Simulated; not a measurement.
Timings for CH8AlNSi2: LDA, CCSD(T) and more

CH8AlNSi2 has 13 atoms, and is taken here as neutral and with spin multiplicity 1. A run at the CCSD(T)/def2-TZVPP level (300 basis functions) took 3.9 min, on 4 threads of an Arm Neoverse V2.

Neighbour distances include: Si–Si 2.34 Å, Al–N 1.92 Å, Si–C 1.87 Å, Al–C 1.98 Å. Single points, run with an electronic-structure code. Each one ran with 4 threads of an Arm Neoverse V2.

Method     Basis                       Energy (hartree)  Correlation energy (hartree)  HOMO–LUMO gap (eV)  Dipole (D)  Wall time  Notes
LDA        def2-TZVPP (300 functions)  −914.86788        –                             2.93                –           1.8 s
revPBE-D4  def2-TZVPP (300 functions)  −918.93617        –                             3.08                –           2.9 s
B97M-V     def2-TZVPP (300 functions)  −918.90273        –                             3.62                –           13 s
r²SCAN-D4  def2-TZVPP (300 functions)  −918.97314        –                             3.42                3.02        7.0 s      also forces
HSE06-D4   def2-TZVPP (300 functions)  −918.61463        –                             4.50                –           4.8 s
PBE0-D4    def2-TZVPP (300 functions)  −918.64024        –                             5.28                –           4.6 s
ωB97X-V    def2-TZVPP (300 functions)  −918.94994        –                             9.88                –           12 s
B2PLYP     def2-TZVPP (300 functions)  −918.66447        –                             –                   –           8.5 s      17 frozen orbitals
MP2        def2-QZVPP (564 functions)  −917.55936        −0.73771                      –                   –           33 s       17 frozen orbitals
RPA@PBE    def2-TZVPP (300 functions)  −917.97608        −1.25687                      –                   –           6.0 s      17 frozen orbitals
CCSD(T)    def2-TZVPP (300 functions)  −917.58005        −0.78793                      –                   –           3.9 min    17 frozen orbitals

On like hardware and at like settings, B2PLYP/def2-TZVPP took about 4.7 times as long as LDA/def2-TZVPP, RPA@PBE/def2-TZVPP about 3.3 times and CCSD(T)/def2-TZVPP about 130 times. No ratio to LDA/def2-TZVPP is drawn for r²SCAN-D4/def2-TZVPP or MP2/def2-QZVPP, since the runs differ in settings.

The CCSD(T)/def2-TZVPP run was launched with:
    dft run in.yaml --threads 4 --pin off --events-out ev --progress --plain --max-ram 10444MiB

Each time is the wall time of a single run on a host shared with other jobs, which makes it rough. The program was a development build of December 2026, and later builds may differ in speed. Unless noted, its times include a search for a lower state from other starts. Results belong to these settings; their convergence is not shown here.
